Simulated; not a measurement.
How long does CCSD(T) take for C3H6F2O2Si?

C3H6F2O2Si (SMILES F[Si]1(F)COCCO1) has 14 atoms, and is taken here as neutral and with spin multiplicity 1. A run at the CCSD(T)/def2-SVP level (146 basis functions) needed 39 s, on 4 threads of an Arm Neoverse V1. Every run below took under a minute.

Neighbour distances include: Si–F 1.61 Å, Si–O 1.64 Å, Si–C 1.88 Å, C–O 1.41 to 1.43 Å. Single points, run with an electronic-structure code. Hardware for each run: 4 threads of an Arm Neoverse V1.

Method   Basis                       Energy (hartree)  Correlation energy (hartree)  Wall time  Notes
MP2      def2-TZVPP (343 functions)  −756.59965        −1.57777                      9.9 s      12 frozen orbitals
CCSD(T)  def2-SVP (146 functions)    −755.64066        −1.30923                      39 s       12 frozen orbitals

No ratio is drawn from the two times, since the runs differ in settings.

Another geometry was used too. Neighbour distances include: Si–F 1.59 to 1.60 Å, Si–O 1.60 Å, Si–C 1.89 Å, C–O 1.40 to 1.43 Å. Single point, run with an electronic-structure code. Settings: def2-SVP (146 functions); no search from other starts. r²SCAN-D4 took 1.9 s on 4 threads of an Arm Neoverse V1. Result: energy −757.00451 hartree.

The CCSD(T)/def2-SVP run was launched with:
    dft run input.yaml --threads 4 --pin off --max-ram 7830MiB --events-out events.jsonl --progress --plain --runs-dir runs

Times are wall-clock times, each measured once on a host shared with other jobs, which makes it rough. The program was a development build of December 2026, and later builds may differ in speed. Unless noted, its times include a search for a lower state from other starts. Results belong to these settings; their convergence is not shown here.
